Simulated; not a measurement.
What PBE and MP2 cost for C3H5O

C3H5O (SMILES CC=C[O-]) has 9 atoms, and is taken here with a charge of −1 and with spin multiplicity 1. A run at the MP2/def2-QZVPPD level (416 basis functions) needed 55 s, on 4 threads of an Arm Neoverse N1. Every run below took under five minutes.

Neighbour distances: C–O 1.26 Å, C–C 1.37 to 1.49 Å, C–H 1.09 to 1.13 Å. Single points, run with an electronic-structure code. Hardware for each run: 4 threads of an Arm Neoverse N1.

Method     Basis                        Energy (hartree)  Correlation energy (hartree)  Wall time  Notes
LDA        def2-TZVPPD                  −190.99084        –                             1.5 s
PBE-D4     def2-TZVPPD                  −192.39664        –                             2.7 s
r²SCAN-D4  def2-TZVPPD                  −192.51625        –                             4.8 s
B3LYP-D4   def2-TZVPPD                  −192.64425        –                             3.4 s
PBE0-D4    def2-SVPD (123 functions)    −192.19764        –                             1.4 s
ωB97M-V    def2-TZVPPD                  −192.54001        –                             10 s
B2PLYP     def2-TZVPPD                  −192.46736        –                             6.2 s      4 frozen orbitals
MP2        def2-QZVPPD (416 functions)  −192.23432        −0.81069                      55 s       4 frozen orbitals
CCSD(T)    def2-TZVPPD                  −192.23368        −0.81846                      2.1 min    4 frozen orbitals

At the same numerical settings on the same kind of machine, ωB97M-V/def2-TZVPPD took about 3.9 times as long as PBE-D4/def2-TZVPPD, B2PLYP/def2-TZVPPD about 2.3 times and CCSD(T)/def2-TZVPPD about 47 times. No ratio to PBE-D4/def2-TZVPPD is drawn for PBE0-D4/def2-SVPD or MP2/def2-QZVPPD, since the runs differ in settings.

The MP2/def2-QZVPPD run was launched with:
    dft run input.yaml --threads 4 --pin off --max-ram 10240MiB --backend cpu --events-out ev --progress --plain --runs-dir out

Times are wall-clock times, each measured once on a shared host, where other jobs can slow it. The program was a development build of December 2026, and later builds may differ in speed. Unless noted, its times include a search for a lower state from other starts. Results belong to these settings; their convergence is not shown here.
